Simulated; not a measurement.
The cost of calculations on AgSi128

The system is a supercell of composition AgSi128 with a charge of +1 per cell. A run at the HSE06 level (129 atoms, 1×1×1 shifted k mesh) needed 57 s, on one NVIDIA GB200 GPU and 8 threads of an Arm Neoverse V2. Every run below took under a minute.

Cell: 129 atoms, edges of 15.366 Å, angles of 60°, 19.89 Å³ per atom. Single point with forces, populations and analysis of states, computed with an electronic-structure code. Settings: plane waves to 420 eV with PAW; a 1×1×1 shifted k mesh; no spin polarisation; symmetry off. HSE06 took 57 s on one NVIDIA GB200 GPU and 8 threads of an Arm Neoverse V2. Result: gap 1.32 eV, largest force 0.084 eV/Å.

Starting cell: 129 atoms, edges of 15.366 Å, angles of 60°, 19.89 Å³ per atom. Its atoms' positions may differ from those above. Relaxation of the atoms, computed with an electronic-structure code. Further output: populations. Settings: plane waves to 420 eV with PAW; a 1×1×1 shifted k mesh; no spin polarisation; symmetry off. PBEsol took 5.3 s on one NVIDIA GB200 GPU and 8 threads of an Arm Neoverse V2. Result: gap 0.59 eV.

The HSE06 run was launched with:
    dft run in.yaml --threads 8 --pin off --max-ram 118750MiB --runs-dir r --events-out ev --progress --plain --backend cuda --devices 0, --max-vram 170GiB

Each time is the wall time of a single run on a shared host, where other jobs can slow it. Other jobs may have used the GPU too. The program was a development build of December 2026, and later builds may differ in speed. Gaps lie between the cell's highest filled and lowest empty level on the k mesh. The results hold for the settings shown, and need not be converged.
